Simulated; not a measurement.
The cost of calculations on B2Cl

B2Cl has 3 atoms, and is taken here with a charge of +1 and with spin multiplicity 3, which need not be its ground state. A run at the CCSDT(Q)/cc-pVTZ level (94 basis functions) took 23 s, on one NVIDIA H100 GPU and 2 threads of an AMD EPYC 7R13 (Zen 3).

Neighbour distances: B–Cl 1.68 Å, B–B 1.52 Å. Single points, run with an electronic-structure code. Settings: unrestricted.

Method    Basis                       Energy (hartree)  Correlation energy (hartree)  Wall time  Hardware                                            Notes
PBE       cc-pVTZ (94 functions)      −509.18067        –                             3.3 s      1 × NVIDIA H100 + 2 threads, AMD EPYC 7R13 (Zen 3)
revPBE    cc-pVTZ (94 functions)      −509.35917        –                             2.8 s      1 × NVIDIA H100 + 2 threads, AMD EPYC 7R13 (Zen 3)
r²SCAN    cc-pVTZ (94 functions)      −509.39144        –                             5.5 s      1 × NVIDIA H100 + 2 threads, AMD EPYC 7R13 (Zen 3)
HF        cc-pVTZ (94 functions)      −508.48850        –                             3.9 s      1 thread, AMD EPYC 7R13 (Zen 3)
B3LYP     cc-pVTZ (94 functions)      −509.46939        –                             4.1 s      1 × NVIDIA H100 + 2 threads, AMD EPYC 7R13 (Zen 3)
PBE0      cc-pVTZ (94 functions)      −509.22635        –                             4.7 s      1 × NVIDIA H100 + 2 threads, AMD EPYC 7R13 (Zen 3)
ωB97M-V   cc-pVTZ (94 functions)      −509.40544        –                             2.8 s      1 × NVIDIA H100 + 2 threads, AMD EPYC 7R13 (Zen 3)
B2PLYP    cc-pVTZ (94 functions)      −509.27070        –                             2.2 s      1 × NVIDIA H100 + 2 threads, AMD EPYC 7R13 (Zen 3)  7 frozen orbitals
MP2       cc-pVDZ (46 functions)      −508.68931        −0.22673                      1.9 s      1 thread, AMD EPYC                                  no frozen orbitals
RPA@PBE   cc-pVTZ (94 functions)      −508.99438        −0.53625                      4.3 s      1 × NVIDIA H100 + 2 threads, AMD EPYC 7R13 (Zen 3)  7 frozen orbitals
CCSD(T)   cc-pVTZ (94 functions)      −508.82082        −0.33231                      4.7 s      1 × NVIDIA H100 + 2 threads, AMD EPYC 7R13 (Zen 3)  7 frozen orbitals
CCSD(T)   def2-QZVPP (184 functions)  −508.85452        −0.35788                      16 s       4 threads, Arm Neoverse V2                          7 frozen orbitals
CCSDT(Q)  cc-pVTZ (94 functions)      −508.82313        −0.33462                      23 s       1 × NVIDIA H100 + 2 threads, AMD EPYC 7R13 (Zen 3)  7 frozen orbitals

No ratio to PBE/cc-pVTZ is drawn for the higher levels, because of different hardware or settings or searches for a lower state. CCSDT(Q)/cc-pVTZ lies 2.31 millihartree below CCSD(T)/cc-pVTZ.

The CCSDT(Q)/cc-pVTZ run was launched with:
    dft run in.yaml --threads 2 --pin off --events-out ev --progress --plain --max-ram 24576MiB --backend cuda --devices 0, --max-vram 18GiB

Each time is the wall time of a single run on a shared host, where other jobs can slow it. Other jobs may have used the GPU too. The times of the program are those of a development build of December 2026. Unless noted, its times include a search for a lower state from other starts. The results hold for the settings shown, and need not be converged.
